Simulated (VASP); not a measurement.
# What PBEsol and r²SCAN cost for CsK2IrF6

The system is a crystal of composition CsK2IrF6. A run at the r²SCAN level (10 atoms, 3×3×3 k mesh) needed 8.3 min in VASP, with 1 MPI rank on an Intel Xeon. Every run below took under ten minutes.

Cell: 10 atoms, space group Fm-3m, edges of 6.634 Å, angles of 60°, 20.64 Å³ per atom. Single point with forces, stress and populations, computed with VASP 6.6.1. Settings: plane waves to 600 eV with PAW (Cs_sv, F, Ir, K_sv); a 5×5×5 k mesh; spin-polarised. PBEsol took 5.9 min with 1 MPI rank on an AMD EPYC (Zen 5). Result: gap 1.79 eV, pressure 0.3 GPa, largest force 0.124 eV/Å, net moment 0.13 μB.

Another cell: 10 atoms, space group Fm-3m, edges of 6.671 Å, angles of 60°, 20.99 Å³ per atom. Single point with forces, stress, populations and fields on a grid, computed with VASP 6.6.1. Settings: plane waves to 660 eV with PAW (Cs_sv, F, Ir, K_sv); a 3×3×3 k mesh; spin-polarised. r²SCAN took 8.3 min with 1 MPI rank on an Intel Xeon. Result: gap 2.55 eV, pressure 0.4 GPa, largest force 0.178 eV/Å.

The time of r²SCAN includes a first step with PBE, which took 2.6 min.

Each step of the r²SCAN run was launched with `mpirun -np 1 vasp_std > vasp.out`.

Times are wall-clock times, each measured once on a host shared with other jobs, which makes it rough. Gaps are read on the k mesh, which can miss the band edges. Results belong to these settings; their convergence is not shown here.
